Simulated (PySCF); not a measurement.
# What PBE and B3LYP cost for C2H7FOSi2

C2H7FOSi2 (SMILES FC=C[SiH2]O[SiH3]) has 13 atoms, and is taken here as neutral and with spin multiplicity 1. An NMR calculation at the B3LYP/pcSseg-1 level (151 basis functions) needed 12 s in PySCF, on 1 thread of an Arm Neoverse V1.

Neighbour distances include: Si–O 1.66 Å, Si–C 1.85 Å, C–F 1.33 Å, C–C 1.33 Å. NMR calculations, run with PySCF 2.14.0 (with in-house routines). Settings: pcSseg-1 (151 functions); density fitting. Hardware for each run: 1 thread of an Arm Neoverse V1.

| Method | Mean C shielding (ppm) | Mean H shielding (ppm) | HOMO–LUMO gap (eV) | Wall time |
| --- | --- | --- | --- | --- |
| LDA | 40.5 | 25.14 | 5.26 | 17 s |
| PBE | 46.0 | 25.72 | 5.32 | 20 s |
| B3LYP | 42.6 | 26.13 | 7.09 | 12 s |
| PBE0 | 48.5 | 25.93 | 7.55 | 14 s |
| WP04 | 36.3 | 26.85 | 6.50 | 14 s |

At the same numerical settings on the same kind of machine, B3LYP took about 0.61 times as long as PBE. A ratio under one can come from fewer iterations or a quieter host. No ratio to PBE is drawn for PBE0 or WP04, because of possibly different loads on the hosts.

Each time is the wall time of a single run on a host shared with other jobs, which makes it rough. The results hold for the settings shown, and need not be converged.
